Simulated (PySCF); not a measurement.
# C6H9NO: results and run times by method

C6H9NO (SMILES CC1CCC1=NC=O) has 17 atoms, and is taken here as neutral and with spin multiplicity 1. An NMR calculation at the PBE0/pcSseg-1 level (181 basis functions) needed 28 s in PySCF, on 1 thread of an Arm Neoverse V1. Every run below took under a minute.

Neighbour distances: C–O 1.20 Å, C–N 1.25 to 1.34 Å, C–C 1.50 to 1.55 Å, C–H 1.09 to 1.11 Å. NMR calculations, computed with PySCF 2.14.0 (with in-house routines). Settings: density fitting.

| Method | Basis | Mean C shielding (ppm) | Mean H shielding (ppm) | HOMO–LUMO gap (eV) | Wall time | Hardware | Notes |
| --- | --- | --- | --- | --- | --- | --- | --- |
| BP86 | pcSseg-1 (181 functions) | 104.7 | 28.77 | 3.68 | 38 s | 1 thread, Arm Neoverse V1 |  |
| HSE06 | STO-3G (49 functions) | 175.2 | 30.34 | 5.47 | 11 s | 1 thread, Arm Neoverse V2 |  |
| PBE0 | pcSseg-1 (181 functions) | 109.2 | 28.82 | 6.21 | 28 s | 1 thread, Arm Neoverse V1 | also field gradients |

No ratio to BP86/pcSseg-1 is drawn for HSE06/STO-3G or PBE0/pcSseg-1, since the runs differ in hardware or settings.

Each time is the wall time of a single run on a host shared with other jobs, which makes it rough. Results belong to these settings; their convergence is not shown here.
